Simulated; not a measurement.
# Al2Sn2H6: results and run times by method

Al2Sn2H6 has 10 atoms, and is taken here as neutral and with spin multiplicity 1. A run at the r²SCAN-D4/def2-SVP level (118 basis functions) needed 3.9 s, on 2 threads of an Arm Neoverse V1.

Neighbour distances: Al–Sn 2.59 to 3.04 Å, Al–Al 2.75 Å, Sn–H 1.83 Å, Al–H 1.64 to 1.68 Å. No bond of normal length joins Al2Sn2H5 and H, which come within 2.13 Å. Single points, computed with an electronic-structure code. Each run used 2 threads of an Arm Neoverse V1.

| Method | Basis | Energy (hartree) | Wall time | Notes |
| --- | --- | --- | --- | --- |
| r²SCAN-D4 | def2-SVP (118 functions) | −916.90293 | 3.9 s | no search from other starts; core potential |
| HF | STO-3G (78 functions) | −12407.77334 | 1.4 s |  |

No ratio is drawn from the two times, since the runs differ in settings.

The r²SCAN-D4/def2-SVP run was launched with `dft run input.yaml --threads 2 --pin off --max-ram 4350MiB --events-out events.jsonl --progress --plain --runs-dir runs`.

Times are wall-clock times, each measured once on a shared host, where other jobs can slow it. The program was a development build of December 2026, and later builds may differ in speed. Unless noted, its times include a search for a lower state from other starts. Results belong to these settings; their convergence is not shown here.
